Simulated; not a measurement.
# CH2B2ClF2: results and run times by method

CH2B2ClF2 (SMILES F[B]CB(F)Cl) has 8 atoms, and is taken here as neutral and with spin multiplicity 2. A run at the r²SCAN-D4/def2-SVP level (98 basis functions) finished in 1.9 s, on 2 threads of an Intel Xeon Platinum 8488C (Sapphire Rapids). Every run below took under ten seconds.

Neighbour distances: B–Cl 1.72 Å, B–F 1.31 to 1.33 Å, B–C 1.58 to 1.59 Å, C–H 1.09 Å. Single points, computed with an electronic-structure code. Settings: unrestricted. Each run used 2 threads of an Intel Xeon Platinum 8488C (Sapphire Rapids).
- r²SCAN-D4 (def2-SVP, 98 functions; no search from other starts): 1.9 s; energy −748.46620 hartree
- HF (STO-3G, 36 functions): 0.20 s; energy −738.07926 hartree

No cost ratio is given, since the runs differ in settings.

The r²SCAN-D4/def2-SVP run was launched with `dft run input.yaml --threads 2 --pin off --max-ram 4350MiB --events-out events.jsonl --progress --plain --runs-dir runs`.

Each time is the wall time of a single run on a shared host, where other jobs can slow it. The program was a development build of December 2026, and later builds may differ in speed. Unless noted, its times include a search for a lower state from other starts. The results hold for the settings shown, and need not be converged.
